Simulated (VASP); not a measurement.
# The cost of calculations on YCu4In

The system is a crystal of composition YCu4In. A run at the r²SCAN level (6 atoms, 5×5×5 k mesh) took 5.5 min in VASP, with 1 MPI rank on an AMD EPYC 9R45 (Zen 5).

Cell: 6 atoms, space group F-43m, edges of 5.076 Å, angles of 60°, 15.41 Å³ per atom. Single points with forces and stress, run with VASP 6.6.1. Settings: no spin polarisation.
- LDA (plane waves to 600 eV with PAW (Cu, In_d, Y_sv); 8×8×8 mesh): 1.8 min with 1 MPI rank on an Intel Xeon 6975P-C (Granite Rapids); no gap, pressure −6.2 GPa, largest force 0.004 eV/Å
- PBE (plane waves to 600 eV with PAW (Cu, In_d, Y_sv); 8×8×8 mesh): 1.8 min with 1 MPI rank on an Intel Xeon 6975P-C (Granite Rapids); no gap, pressure 4.1 GPa, largest force 0.005 eV/Å
- r²SCAN (plane waves to 520 eV with PAW (Cu, In_d, Y_sv); 5×5×5 mesh): 5.5 min with 1 MPI rank on an AMD EPYC 9R45 (Zen 5); pressure 0.5 GPa, largest force 0.023 eV/Å

No ratio to PBE is drawn for r²SCAN, since the runs differ in hardware and settings. The time of r²SCAN includes a first step with PBE, which took 84 s.

Each step of the r²SCAN run was launched with `mpirun -np 1 vasp_std > vasp.out`.

Each time is the wall time of a single run on a shared host, where other jobs can slow it. The results hold for the settings shown, and need not be converged.
